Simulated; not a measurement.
# What PBE and HSE06 cost for Ag3SI

The system is a crystal of composition Ag3SI. A run at the HSE06 level (5 atoms, 4×4×4 k mesh) finished in 2.3 min, on 4 threads of an Arm Neoverse N1. Every run below took under five minutes.

Cell: 5 atoms, space group R32, edges of 4.953 Å, angles of 91.2°, 24.28 Å³ per atom. Single points with forces and stress, run with an electronic-structure code. Settings: a 4×4×4 k mesh; no spin polarisation.
- PBE (plane waves to 420 eV with PAW; also fields on a grid): 3.8 s on 4 threads of an AMD EPYC 7R43 (Zen 3); gap 0.37 eV, pressure 1.0 GPa, largest force 0.037 eV/Å
- r²SCAN (plane waves to 500 eV with PAW): 8.8 s on 2 threads of an Arm Neoverse V1; gap 0.83 eV, pressure 0.0 GPa, largest force 0.005 eV/Å
- HSE06 (plane waves to 420 eV with PAW; also bands on a path): 2.3 min on 4 threads of an Arm Neoverse N1; gap 1.39 eV, pressure 0.8 GPa, largest force 0.010 eV/Å

No ratio to PBE is drawn for r²SCAN or HSE06, since the runs differ in hardware and settings. The gap is 1.02 eV wider with HSE06 than with PBE.

The HSE06 run was launched with `dft run input.yaml --threads 4 --pin off --max-ram 4608MiB --backend cpu --events-out ev --progress --plain --runs-dir out`.

Times are wall-clock times, each measured once on a host shared with other jobs, which makes it rough. The program was a development build of December 2026, and later builds may differ in speed. Gaps are read on the k mesh, which can miss the band edges. The results hold for the settings shown, and need not be converged.
